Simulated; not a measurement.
# The cost of calculations on CH5BOSi

CH5BOSi (SMILES [SiH3]B1CO1) has 9 atoms, and is taken here as neutral and with spin multiplicity 1. A run at the CCSD(T)/def2-TZVPP level (205 basis functions) took 54 s, on 2 threads of an Arm Neoverse V2.

Neighbour distances include: B–Si 2.00 Å, C–O 1.49 Å, B–O 1.33 Å, B–C 1.52 Å. Single points, run with an electronic-structure code. Each run used 2 threads of an Arm Neoverse V2.

| Method | Basis | Energy (hartree) | Correlation energy (hartree) | HOMO–LUMO gap (eV) | Dipole (D) | Wall time | Notes |
| --- | --- | --- | --- | --- | --- | --- | --- |
| LDA | def2-TZVPP (205 functions) | −428.34812 | – | 4.53 | – | 1.1 s |  |
| revPBE-D4 | def2-TZVPP (205 functions) | −430.63654 | – | 4.63 | – | 1.9 s |  |
| B97M-V | def2-TZVPP (205 functions) | −430.63678 | – | 5.10 | – | 8.5 s |  |
| r²SCAN-D4 | def2-TZVPP (205 functions) | −430.61429 | – | 5.07 | 1.10 | 4.1 s | also forces |
| HSE06-D4 | def2-TZVPP (205 functions) | −430.42028 | – | 6.04 | – | 2.4 s |  |
| PBE0-D4 | def2-TZVPP (205 functions) | −430.43499 | – | 6.83 | – | 2.3 s |  |
| r²SCAN0-D4 | def2-TZVPP (205 functions) | −430.59236 | – | 7.11 | – | 4.0 s |  |
| B2PLYP | def2-TZVPP (205 functions) | −430.48572 | – | – | – | 4.2 s | 8 frozen orbitals |
| MP2 | def2-QZVPP (391 functions) | −429.97984 | −0.66542 | – | – | 15 s | 8 frozen orbitals |
| RPA@PBE | def2-TZVPP (205 functions) | −430.30672 | −1.05710 | – | – | 4.1 s | 8 frozen orbitals |
| CCSD(T) | def2-TZVPP (205 functions) | −429.98508 | −0.68606 | – | – | 54 s | 8 frozen orbitals |

On like hardware and at like settings, B2PLYP/def2-TZVPP took about 4.0 times as long as LDA/def2-TZVPP, RPA@PBE/def2-TZVPP about 3.9 times and CCSD(T)/def2-TZVPP about 51 times. No ratio to LDA/def2-TZVPP is drawn for r²SCAN-D4/def2-TZVPP or MP2/def2-QZVPP, since the runs differ in settings.

The CCSD(T)/def2-TZVPP run was launched with `dft run in.yaml --threads 2 --pin off --events-out ev --progress --plain --max-ram 4352MiB`.

Times are wall-clock times, each measured once on a shared host, where other jobs can slow it. The times of the program are those of a development build of December 2026. Unless noted, its times include a search for a lower state from other starts. Results belong to these settings; their convergence is not shown here.
